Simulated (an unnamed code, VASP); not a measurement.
# Timings for Cu16: r²SCAN

The system is an interface cell of composition Cu16. A relaxation of the atoms and part of the cell at the r²SCAN+rVV10 level (16 atoms, 16×16×5 k mesh) needed 15 min in the unnamed code, on 8 threads of an Intel Xeon Platinum 8259CL (Cascade Lake).

Starting cell: 16 atoms, edges of 2.520, 5.635 and 13.349 Å, angles of 90°, 90° and 102.9°. Relaxation of the atoms and part of the cell, run with the unnamed code. Further output: fields on a grid. Settings: plane waves to 500 eV with PAW (an earlier set); a 16×16×5 k mesh; no spin polarisation. r²SCAN+rVV10 took 15 min on 8 threads of an Intel Xeon Platinum 8259CL (Cascade Lake). Result: no gap.

Another structure of this composition: 16 atoms, edges of 2.520, 4.364 and 17.489 Å, angles of 90°, 90° and 106.8°. Single point with forces and stress, run with VASP 6.6.1. Settings: plane waves to 520 eV with PAW (Cu); a 14×14×4 k mesh; no spin polarisation; PBEsol. Result: no gap.

The r²SCAN+rVV10 run was launched with `dft run input.yaml --threads 8 --pin off --max-ram 22528MiB --backend cpu --events-out ev --progress --plain --runs-dir out`.

Each time is the wall time of a single run on a shared host, where other jobs can slow it. The unnamed code was a development build of December 2026, and later builds may differ in speed. The results hold for the settings shown, and need not be converged.
